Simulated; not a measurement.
# Timings for Si3O4: PBE, CCSD(T) and more

Si3O4 has 7 atoms, and is taken here with a charge of −1 and with spin multiplicity 2. A run at the CCSD(T)/def2-SVPD level (164 basis functions) took 4.3 min, on 4 threads of an Intel Xeon at 2.5 GHz, building on an earlier run. Every run below took under five minutes.

Neighbour distances: Si–O 1.55 to 1.77 Å. Single points, computed with an electronic-structure code. Settings: unrestricted; no search from other starts; started from an earlier run. Hardware for each run: 4 threads of an Intel Xeon at 2.5 GHz.

| Method | Basis | Energy (hartree) | Correlation energy (hartree) | Wall time | Notes |
| --- | --- | --- | --- | --- | --- |
| PBE-D4 | def2-TZVPD (289 functions) | −1169.10346 | – | 14 s | also forces |
| r²SCAN-D4 | def2-TZVPD (289 functions) | −1169.61738 | – | 24 s |  |
| HF | def2-TZVPD (289 functions) | −1166.67539 | – | 56 s |  |
| PBE0-D4 | def2-TZVPD (289 functions) | −1169.15126 | – | 34 s |  |
| r²SCAN0-D4 | def2-TZVPD (289 functions) | −1169.54412 | – | 47 s |  |
| PBE-QIDH | def2-TZVPD (289 functions) | −1168.83655 | – | 53 s | 19 frozen orbitals |
| MP2 | def2-TZVPD (289 functions) | −1167.91381 | −1.23840 | 36 s | 19 frozen orbitals |
| CCSD(T) | def2-SVPD (164 functions) | −1167.08200 | −1.08870 | 4.3 min | 19 frozen orbitals |

No ratio to PBE-D4/def2-TZVPD is drawn for the higher levels, since the runs differ in settings. The highest filled level lies above zero in at least one run, where the extra charge is then held only by the finite basis. The T1 diagnostic reaches 0.053, so coupled cluster is less dependable here than usual.

The CCSD(T)/def2-SVPD run was launched with `dft run in.yaml --threads 4 --pin off --events-out ev --progress --plain --max-ram 4787MiB`.

Each time is the wall time of a single run on a shared host, where other jobs can slow it. The program was a development build of December 2026, and later builds may differ in speed. Results belong to these settings; their convergence is not shown here.
